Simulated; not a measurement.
Li8Nb7GeO23: results and run times by method

The system is a supercell of composition Li8Nb7GeO23 with a charge of +1 per cell. A run at the HSE06 level (39 atoms, 1×1×1 shifted k mesh) took 11 s, on one NVIDIA H100 GPU and 2 threads of an AMD EPYC 7R13 (Zen 3), building on an earlier run.

Cell: 39 atoms, edges of 5.550, 11.101 and 11.101 Å, angles of 55.7°, 11.18 Å³ per atom. Single points with forces, run with an electronic-structure code. Settings: a 1×1×1 shifted k mesh; no spin polarisation. Each run used one NVIDIA H100 GPU and 2 threads of an AMD EPYC 7R13 (Zen 3).

Method  Basis                         Gap (eV)  Largest force (eV/Å)  Wall time  Notes
PBE     PAW (an earlier set), 550 eV  3.18      0.033                 3.8 s
r²SCAN  PAW (an earlier set), 500 eV  3.59      0.395                 2.8 s
HSE06   PAW (an earlier set), 420 eV  4.71      0.573                 11 s       started from an earlier run; also populations and analysis of states

No ratio to PBE is drawn for r²SCAN or HSE06, since the runs differ in settings.

Times are wall-clock times, each measured once on a shared host, where other jobs can slow it. Other jobs may have used the GPU too. The times of the program are those of a development build of December 2026. Gaps lie between the cell's highest filled and lowest empty level on the k mesh. The 1×1×1 mesh is coarse, and a denser one would cost more. The results hold for the settings shown, and need not be converged.
